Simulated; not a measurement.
What PBE and PBE0 cost for C2H8Mg2

C2H8Mg2 has 12 atoms, and is taken here as neutral and with spin multiplicity 3, which need not be its ground state. A run at the PBE0-D4/def2-TZVP level (174 basis functions) needed 32 s, on 4 threads of an Intel Xeon at 2.5 GHz. Every run below took under a minute.

Neighbour distances: Mg–Mg 2.74 Å, Mg–C 2.25 to 2.26 Å, Mg–H 1.70 Å, C–H 1.11 Å. Single points, computed with an electronic-structure code. Settings: def2-TZVP (174 functions); unrestricted; no search from other starts. Hardware for each run: 4 threads of an Intel Xeon at 2.5 GHz.

Method     Energy (hartree)  Wall time  Notes
PBE-D4     −480.64629        7.0 s      started from an earlier run
r²SCAN-D4  −480.90588        12 s       started from an earlier run
PBE0-D4    −480.68582        32 s

No ratio to PBE-D4 is drawn for r²SCAN-D4 or PBE0-D4, because of different settings or a start from an earlier run.

The PBE0-D4 run was launched with:
    dft run in.yaml --threads 4 --pin off --events-out ev --progress --plain --max-ram 3916MiB

Times are wall-clock times, each measured once on a shared host, where other jobs can slow it. The times of the program are those of a development build of December 2026. Results belong to these settings; their convergence is not shown here.
